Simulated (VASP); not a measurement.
# What LDA and r²SCAN cost for Ti16TaSi30

The system is a supercell of composition Ti16TaSi30. A run at the r²SCAN level (47 atoms, 2×2×2 k mesh) finished in 2.5 h in VASP, with 1 MPI rank on an AMD EPYC (Zen 5).

Cell: 47 atoms, edges of 9.568, 9.568 and 9.814 Å, angles of 104.3°, 104.3° and 119.7°, 14.48 Å³ per atom. Single points with forces and stress, computed with VASP 6.6.1. Settings: a 2×2×2 k mesh; no spin polarisation. Hardware for each run: 1 MPI rank on an AMD EPYC (Zen 5).
- LDA (plane waves to 400 eV with PAW (Si, Ta_pv, Ti_sv)): 27 min; no gap, pressure −6.8 GPa, largest force 0.161 eV/Å
- PBEsol (plane waves to 400 eV with PAW (Si, Ta_pv, Ti_sv)): 29 min; no gap, pressure −3.8 GPa, largest force 0.089 eV/Å
- r²SCAN (plane waves to 440 eV with PAW (Si, Ta_pv, Ti_sv)): 2.5 h; no gap, pressure −1.7 GPa, largest force 0.085 eV/Å

No ratio to LDA is drawn for r²SCAN, since the runs differ in settings. The time of r²SCAN includes a first step with PBE, which took 58 min.

Each step of the r²SCAN run was launched with `mpirun -np 1 vasp_std > vasp.out`.

Times are wall-clock times, each measured once on a shared host, where other jobs can slow it. Results belong to these settings; their convergence is not shown here.
